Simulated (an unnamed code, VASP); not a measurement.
# What PBEsol and HSE06 cost for Cd6Se5S

The system is an interface cell of composition Cd6Se5S. A run at the HSE06 level (12 atoms, 4×4×1 k mesh) needed 49 min in VASP, with 1 MPI rank on an AMD EPYC (Zen 5).

Cell: 12 atoms, edges of 4.302, 4.302 and 20.776 Å, angles of 90°, 90° and 120°. Single points with forces and stress, run with VASP 6.6.1. Settings: plane waves to 400 eV with PAW (Cd, S, Se); no spin polarisation.
- PBEsol (6×6×1 mesh; also fields on a grid): 2.8 min with 1 MPI rank on an Intel Xeon Platinum 8481C (Sapphire Rapids); gap 0.57 eV, largest force 0.014 eV/Å
- HSE06 (4×4×1 mesh; PRECFOCK = Fast): 49 min with 1 MPI rank on an AMD EPYC (Zen 5); gap 1.65 eV, largest force 0.018 eV/Å

No cost ratio is given, since the runs differ in hardware and settings. The time of HSE06 includes a first step with PBE, which took 72 s.

The cell is the same as above. Single point with forces, populations and analysis of states, run with the unnamed code. Settings: plane waves to 420 eV with PAW; a 4×4×1 k mesh; no spin polarisation. Result: gap 1.65 eV, largest force 0.018 eV/Å.

Each step of the HSE06 (VASP) run was launched with `mpirun -np 1 vasp_std > vasp.out`.

Times are wall-clock times, each measured once on a host shared with other jobs, which makes it rough. The unnamed code was a development build of December 2026. Gaps lie between the cell's highest filled and lowest empty level on the k mesh. Results belong to these settings; their convergence is not shown here.
